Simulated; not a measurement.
# What PBE and CCSDT(Q) cost for CH3Ru

CH3Ru has 5 atoms, and is taken here with a charge of +1 and with spin multiplicity 5, which need not be its ground state. A run at the CCSDT(Q)/def2-SVP level (60 basis functions) took 20 s, on one NVIDIA H100 GPU and 2 threads of an AMD EPYC 7R13 (Zen 3). Every run below took under five minutes.

Neighbour distances: Ru–C 1.97 Å, C–H 1.10 Å. Single points, run with an electronic-structure code. Settings: def2-SVP (60 functions); unrestricted; core potential.

| Method | Energy (hartree) | Correlation energy (hartree) | Wall time | Hardware | Notes |
| --- | --- | --- | --- | --- | --- |
| PBE | −134.35298 | – | 27 s | 1 thread, AMD EPYC 7R13 (Zen 3) |  |
| r²SCAN | −134.40976 | – | 56 s | 1 thread, AMD EPYC 7R13 (Zen 3) |  |
| HF | −133.41977 | – | 4.3 s | 1 thread, AMD EPYC 7R13 (Zen 3) |  |
| B3LYP | −134.42719 | – | 21 s | 1 thread, AMD EPYC 7R13 (Zen 3) |  |
| PBE0 | −134.33437 | – | 15 s | 1 thread, AMD EPYC 7R13 (Zen 3) |  |
| ωB97M-V | −134.26995 | – | 2.6 min | 1 thread, AMD EPYC 7R13 (Zen 3) |  |
| PBE-QIDH | −134.12146 | – | 80 s | 1 thread, AMD EPYC 7R13 (Zen 3) | 5 frozen orbitals |
| RPA@PBE | −133.86425 | −0.47831 | 49 s | 1 thread, AMD EPYC 7R13 (Zen 3) | 5 frozen orbitals |
| CCSD(T) | −133.72465 | −0.30488 | 39 s | 1 thread, AMD EPYC 7R13 (Zen 3) | 5 frozen orbitals |
| CCSDT(Q) | −133.72596 | −0.30620 | 20 s | 1 × NVIDIA H100 + 2 threads, AMD EPYC 7R13 (Zen 3) | 5 frozen orbitals |

No ratio to PBE is drawn for the higher levels, because of different hardware or searches for a lower state. CCSDT(Q) lies 1.31 millihartree below CCSD(T).

The CCSDT(Q) run was launched with `dft run in.yaml --threads 2 --pin off --events-out ev --progress --plain --max-ram 24576MiB --backend cuda --devices 0, --max-vram 18GiB`.

Times are wall-clock times, each measured once on a shared host, where other jobs can slow it. Other jobs may have used the GPU too. The program was a development build of December 2026, and later builds may differ in speed. Unless noted, its times include a search for a lower state from other starts. Results belong to these settings; their convergence is not shown here.
